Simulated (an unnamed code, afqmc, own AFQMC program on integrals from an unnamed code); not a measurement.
# Timings for CHAlFNO: LDA and more

CHAlFNO (SMILES O=C=[N][AlH][F]) has 6 atoms, and is taken here as neutral and with spin multiplicity 1.

Neighbour distances include: Al–F 1.64 Å, Al–N 1.76 Å, C–O 1.16 Å, C–N 1.20 Å. Single points, computed with the unnamed code.

| Method | Basis | Energy (hartree) | Correlation energy (hartree) | HOMO–LUMO gap (eV) | Dipole (D) | Wall time | Hardware | Notes |
| --- | --- | --- | --- | --- | --- | --- | --- | --- |
| LDA | def2-TZVPP (180 functions) | −508.21064 | – | 5.43 | – | 1.4 s | 2 threads, AMD EPYC 7R13 (Zen 3) |  |
| revPBE-D4 | def2-TZVPP (180 functions) | −511.08869 | – | 5.52 | – | 2.8 s | 2 threads, AMD EPYC 7R13 (Zen 3) |  |
| B97M-V | def2-TZVPP (180 functions) | −511.09367 | – | 5.97 | – | 6.5 s | 2 threads, AMD EPYC 7R13 (Zen 3) |  |
| r²SCAN-D4 | def2-TZVPP (180 functions) | −511.06362 | – | 6.15 | 1.56 | 4.2 s | 2 threads, AMD EPYC 7R13 (Zen 3) | also forces |
| HSE06-D4 | def2-TZVPP (180 functions) | −510.79885 | – | 6.91 | – | 2.8 s | 2 threads, AMD EPYC 7R13 (Zen 3) |  |
| PBE0-D4 | def2-TZVPP (180 functions) | −510.81680 | – | 7.67 | – | 2.9 s | 2 threads, AMD EPYC 7R13 (Zen 3) |  |
| ωB97X-V | def2-TZVPP (180 functions) | −511.08132 | – | 11.96 | – | 6.5 s | 2 threads, AMD EPYC 7R13 (Zen 3) |  |
| B2PLYP | def2-TZVPP (180 functions) | −510.93517 | – | – | – | 6.5 s | 2 threads, AMD EPYC 7R13 (Zen 3) | 9 frozen orbitals |
| RPA@PBE | def2-TZVPP (180 functions) | −510.67592 | −1.34767 | – | – | 4.1 s | 2 threads, AMD EPYC 7R13 (Zen 3) | 9 frozen orbitals |
| CCSD(T) | def2-TZVPP (180 functions) | −510.31340 | −0.92283 | – | – | 2.5 s | 1 × NVIDIA H100 + 2 threads, AMD EPYC 7R13 (Zen 3) | 9 frozen orbitals |
| CCSD(T) | def2-QZVPP (328 functions) | −510.40106 | −0.99096 | – | – | 5.5 s | 1 × NVIDIA H100 + 2 threads, AMD EPYC 7R13 (Zen 3) | 9 frozen orbitals |

No ratio to LDA/def2-TZVPP is drawn for the higher levels, because of different hardware or settings or possibly different loads on the hosts. A busy host probably lengthened the runs of revPBE-D4/def2-TZVPP and B2PLYP/def2-TZVPP.

Another geometry was used too. Neighbour distances include: Al–F 1.66 Å, Al–N 1.77 Å, C–O 1.17 Å, C–N 1.20 Å. Single point, run with afqmc (an in-house AFQMC program). Settings: def2-TZVP (167 functions); 26 correlated electrons; integrals made beforehand; AFQMC/CISD (phaseless, with the CISD trial state; statistical error 0.87 millihartree). Result: energy −510.31238 hartree.

The AFQMC/CISD/def2-TZVP run was launched with `afqmc ham --method phaseless --trial cisd --walkers 700 --populations 10 --least-time 60 --time-step 0.005 --steps-per-block 50 --equilibration-blocks 28 --max-blocks 4000 --target-error 0.0003 --factor-cut 1e-05 --seed 1733 --release-times 0.21,0.42,0.63,0.9 --release-step 0.03 --release-every 5 --taylor-order 6`.

Each time is the wall time of a single run on a host shared with other jobs, which makes it rough. Other jobs may have used the GPU too. The unnamed code was a development build of December 2026, and later builds may differ in speed. Unless noted, its times include a search for a lower state from other starts. Results belong to these settings; their convergence is not shown here.
